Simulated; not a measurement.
# C7H6N2 at 2 levels of theory: results, times and hardware

C7H6N2 (SMILES C#Cc1ccncc1N) has 15 atoms, and is taken here as neutral and with spin multiplicity 3, which need not be its ground state. A run at the PBE0/def2-SVPD level (228 basis functions) took 83 s, on 2 threads of an AMD EPYC (Zen 3). Every run below took under five minutes.

Neighbour distances: C–N 1.33 to 1.37 Å, C–C 1.23 to 1.43 Å, N–H 1.02 Å, C–H 1.08 to 1.11 Å. Single point, computed with an electronic-structure code. Settings: def2-SVPD (228 functions); unrestricted. PBE0 took 83 s on 2 threads of an AMD EPYC (Zen 3). Result: energy −378.98036 hartree.

Another geometry was used too. Neighbour distances: C–N 1.32 to 1.37 Å, C–C 1.20 to 1.41 Å, N–H 1.01 Å, C–H 1.05 to 1.08 Å. Single point, run with an electronic-structure code. Settings: def2-SVP (156 functions); unrestricted; no search from other starts. r²SCAN-D4 took 21 s on 2 threads of an AMD EPYC (Zen 3). Result: energy −379.18151 hartree.

The PBE0/def2-SVPD run was launched with `dft run input.yaml --threads 2 --pin off --max-ram 5220MiB --events-out events.jsonl --progress --plain --runs-dir runs`.

Times are wall-clock times, each measured once on a shared host, where other jobs can slow it. The times of the program are those of a development build of December 2026. Unless noted, its times include a search for a lower state from other starts. The results hold for the settings shown, and need not be converged.
